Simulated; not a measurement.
# How long does r²SCAN take for CdZn2B2O6?

The system is a periodic cell of composition CdZn2B2O6. A run at the r²SCAN level (22 atoms, 4×4×3 k mesh) needed 4.0 min, on 1 thread of an Arm Neoverse V1. Every run below took under five minutes.

Cell: 22 atoms, space group P1, edges of 6.325, 6.428 and 6.566 Å, angles of 80.3°, 81.6° and 82.9°, 11.77 Å³ per atom. Single points with forces, stress, populations and field gradients, run with an electronic-structure code. Settings: a 4×4×3 k mesh; no spin polarisation. Each run used 1 thread of an Arm Neoverse V1.

| Method | Basis | Gap (eV) | Pressure (GPa) | Largest force (eV/Å) | Wall time |
| --- | --- | --- | --- | --- | --- |
| PBE | PAW, 420 eV | 2.12 | −0.6 | 0.139 | 2.2 min |
| r²SCAN | PAW, 500 eV | 2.59 | −5.6 | 0.296 | 4.0 min |

No ratio is drawn from the two times, since the runs differ in settings.

The r²SCAN run was launched with `dft run input.yaml --threads 1 --pin off --max-ram 2560MiB --backend cpu --events-out ev --progress --plain --runs-dir out`.

Times are wall-clock times, each measured once on a shared host, where other jobs can slow it. The times of the program are those of a development build of December 2026. Gaps are read on the k mesh, which can miss the band edges. Results belong to these settings; their convergence is not shown here.
